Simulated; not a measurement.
# SiP2H2F at 2 levels of theory: results, times and hardware

SiP2H2F (SMILES FP=P[SiH2]) has 6 atoms, and is taken here as neutral and with spin multiplicity 2. A run at the r²SCAN-D4/def2-SVP level (78 basis functions) took 2.8 s, on 1 thread of an Intel Xeon 6975P-C (Granite Rapids). Every run below took under ten seconds.

Neighbour distances: P–P 2.11 Å, Si–P 2.13 Å, P–F 1.65 Å, Si–H 1.46 Å. Single points, run with an electronic-structure code. Settings: unrestricted. Each one ran with 1 thread of an Intel Xeon 6975P-C (Granite Rapids).
- r²SCAN-D4 (def2-SVP, 78 functions; no search from other starts): 2.8 s; energy −1072.71104 hartree
- HF (STO-3G, 34 functions): 0.40 s; energy −1058.56913 hartree

No cost ratio is given, since the runs differ in settings. ⟨S²⟩ of the unrestricted determinant reaches 1.36, against 0.75 for a pure spin state.

The r²SCAN-D4/def2-SVP run was launched with `dft run input.yaml --threads 1 --pin off --max-ram 2610MiB --events-out events.jsonl --progress --plain --runs-dir runs`.

Times are wall-clock times, each measured once on a shared host, where other jobs can slow it. The program was a development build of December 2026, and later builds may differ in speed. Unless noted, its times include a search for a lower state from other starts. The results hold for the settings shown, and need not be converged.
